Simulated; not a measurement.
# The cost of calculations on C4H8F

C4H8F (SMILES C1CC[F+]C1) has 13 atoms, and is taken here with a charge of +1 and with spin multiplicity 1. A run at the r²SCAN-D4/def2-SVP level (110 basis functions) took 2.7 s, on 2 threads of an Intel Xeon at 2.7 GHz.

Neighbour distances: C–F 1.49 Å, C–C 1.51 to 1.53 Å, C–H 1.09 Å. Single points, run with an electronic-structure code. Hardware for each run: 2 threads of an Intel Xeon at 2.7 GHz.

| Method | Basis | Energy (hartree) | Wall time | Notes |
| --- | --- | --- | --- | --- |
| r²SCAN-D4 | def2-SVP (110 functions) | −256.41211 | 2.7 s | no search from other starts |
| HF | STO-3G (33 functions) | −252.13137 | 0.35 s |  |

No cost ratio is given, since the runs differ in settings.

The r²SCAN-D4/def2-SVP run was launched with `dft run input.yaml --threads 2 --pin off --max-ram 4350MiB --events-out events.jsonl --progress --plain --runs-dir runs`.

Times are wall-clock times, each measured once on a host shared with other jobs, which makes it rough. The times of the program are those of a development build of December 2026. Unless noted, its times include a search for a lower state from other starts. Results belong to these settings; their convergence is not shown here.
